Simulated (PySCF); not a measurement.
Timings for C3H11AsSi: KT2 and PBE0

C3H11AsSi (SMILES CCC[AsH][SiH3]) has 16 atoms, and is taken here as neutral and with spin multiplicity 1. An NMR calculation at the PBE0/pcSseg-1 level (171 basis functions) finished in 42 s in PySCF, on 1 thread of an Arm Neoverse N1.

Neighbour distances include: Si–As 2.37 Å, C–As 2.00 Å, C–C 1.52 Å, As–H 1.53 Å. NMR calculations, computed with PySCF 2.14.0 (with in-house routines). Settings: density fitting. Each run used 1 thread of an Arm Neoverse N1.

Method  Basis                     Mean C shielding (ppm)  Mean H shielding (ppm)  HOMO–LUMO gap (eV)  Wall time  Notes
KT2     pcSseg-2 (368 functions)  159.2                   28.81                   5.05                2.6 min
PBE0    pcSseg-1 (171 functions)  163.9                   29.07                   7.18                42 s       also field gradients

No cost ratio is given, since the runs differ in settings.

Each time is the wall time of a single run on a shared host, where other jobs can slow it. The results hold for the settings shown, and need not be converged.
